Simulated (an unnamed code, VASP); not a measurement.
# Si62: results and run times by method

The system is a supercell of composition Si62 with a charge of +1 per cell. A run at the HSE06 level (62 atoms, 1×1×1 k mesh) took 39 min in VASP, on one NVIDIA H100 GPU and 4 MPI ranks on an AMD EPYC 7R13 (Zen 3).

Cell: 62 atoms, edges of 10.866 Å, angles of 90°, 20.69 Å³ per atom. Single points with forces, stress and populations, computed with VASP 6.6.1. Settings: plane waves to 400 eV with PAW (Si); a 1×1×1 k mesh; spin-polarised.
- PBEsol: 11 min with 1 MPI rank on an Intel Xeon; largest force 0.100 eV/Å, net moment 0.40 μB
- HSE06 (PRECFOCK = Fast): 39 min on one NVIDIA H100 GPU and 4 MPI ranks on an AMD EPYC 7R13 (Zen 3); largest force 0.168 eV/Å, net moment 0.99 μB

No cost ratio is given, since the runs differ in hardware and settings. The time of HSE06 includes a first step with PBE, which took 7.0 min. A busy host probably lengthened the run of HSE06.

Cell: 62 atoms, edges of 10.866 Å, angles of 90°, 20.69 Å³ per atom. Its atoms' positions may differ from those above. Single point with forces, populations and analysis of states, computed with the unnamed code. Settings: plane waves to 500 eV with PAW; a 1×1×1 shifted k mesh; spin-polarised; symmetry off. r²SCAN result: gap 0.39 eV, largest force 0.225 eV/Å, net moment 1.00 μB.

Each step of the HSE06 run was launched with `mpirun -np 4 vasp_gam > vasp.out`.

Each time is the wall time of a single run on a host shared with other jobs, which makes it rough. Other jobs may have used the GPU too. The unnamed code was a development build of December 2026. Gaps lie between the cell's highest filled and lowest empty level on the k mesh. Results belong to these settings; their convergence is not shown here.
